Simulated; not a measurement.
# CH9B7 at 2 levels of theory: results, times and hardware

CH9B7 has 17 atoms, and is taken here with a charge of −3 and with spin multiplicity 2. A run at the CAM-B3LYP/def2-mTZVP level (179 basis functions) took 59 s, on 4 threads of an Arm Neoverse V1. Every run below took under a minute.

Neighbour distances: B–C 1.62 Å, B–B 1.66 to 1.83 Å, C–H 1.11 Å, B–H 1.23 Å. Single point, run with an electronic-structure code. Settings: def2-SVP (157 functions); unrestricted. LC-ωPBE took 21 s on 4 threads of an Arm Neoverse V1. Result: energy −216.76614 hartree.

Another geometry was used too. Neighbour distances: B–C 1.58 Å, B–B 1.63 to 1.89 Å, C–H 1.06 to 1.16 Å, B–H 1.21 to 1.29 Å. The geometry need not be a minimum. Single point with forces, computed with an electronic-structure code. Settings: def2-mTZVP (179 functions); unrestricted. CAM-B3LYP took 59 s on 4 threads of an Arm Neoverse V1. Result: energy −217.00930 hartree.

The CAM-B3LYP/def2-mTZVP run was launched with `dft run in.yaml --threads 4 --pin off --events-out ev --progress --plain --max-ram 4787MiB`.

Times are wall-clock times, each measured once on a host shared with other jobs, which makes it rough. The program was a development build of December 2026, and later builds may differ in speed. Unless noted, its times include a search for a lower state from other starts. Results belong to these settings; their convergence is not shown here.
